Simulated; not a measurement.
The cost of calculations on CH6AlBOZn

CH6AlBOZn (SMILES C[B]([ZnH])[O][AlH2]) has 11 atoms, and is taken here as neutral and with spin multiplicity 1. A run at the CCSD(T)/def2-TZVPP level (283 basis functions) finished in 4.9 min, on 4 threads of an Arm Neoverse V2.

Neighbour distances include: Zn–B 2.11 Å, Al–O 1.68 Å, B–O 1.35 Å, B–C 1.57 Å. Single points, run with an electronic-structure code. Each run used 4 threads of an Arm Neoverse V2.

Method     Basis                       Energy (hartree)  Correlation energy (hartree)  HOMO–LUMO gap (eV)  Dipole (D)  Wall time  Notes
LDA        def2-TZVPP (283 functions)  −2158.56832       –                             3.05                –           1.7 s
revPBE-D4  def2-TZVPP (283 functions)  −2163.54130       –                             3.15                –           2.8 s
B97M-V     def2-TZVPP (283 functions)  −2163.32600       –                             3.44                –           13 s
r²SCAN-D4  def2-TZVPP (283 functions)  −2163.61902       –                             3.57                1.57        7.0 s      also forces
BHLYP-D4   def2-TZVPP (283 functions)  −2163.63680       –                             6.59                –           4.6 s
HSE06-D4   def2-TZVPP (283 functions)  −2163.19316       –                             4.13                –           4.6 s
PBE0-D4    def2-TZVPP (283 functions)  −2163.20956       –                             4.89                –           4.5 s
PBE-QIDH   def2-TZVPP (283 functions)  −2162.84748       –                             –                   –           8.0 s      17 frozen orbitals
MP2        def2-QZVPP (521 functions)  −2161.99245       −1.18082                      –                   –           32 s       17 frozen orbitals
RPA@PBE    def2-TZVPP (283 functions)  −2162.32810       −1.65751                      –                   –           7.5 s      17 frozen orbitals
CCSD(T)    def2-TZVPP (283 functions)  −2161.88910       −1.13267                      –                   –           4.9 min    17 frozen orbitals

At the same numerical settings on the same kind of machine, PBE-QIDH/def2-TZVPP took about 4.7 times as long as LDA/def2-TZVPP, RPA@PBE/def2-TZVPP about 4.4 times and CCSD(T)/def2-TZVPP about 170 times. No ratio to LDA/def2-TZVPP is drawn for r²SCAN-D4/def2-TZVPP or MP2/def2-QZVPP, since the runs differ in settings.

The CCSD(T)/def2-TZVPP run was launched with:
    dft run in.yaml --threads 4 --pin off --events-out ev --progress --plain --max-ram 10444MiB

Times are wall-clock times, each measured once on a shared host, where other jobs can slow it. The program was a development build of December 2026, and later builds may differ in speed. Unless noted, its times include a search for a lower state from other starts. Results belong to these settings; their convergence is not shown here.
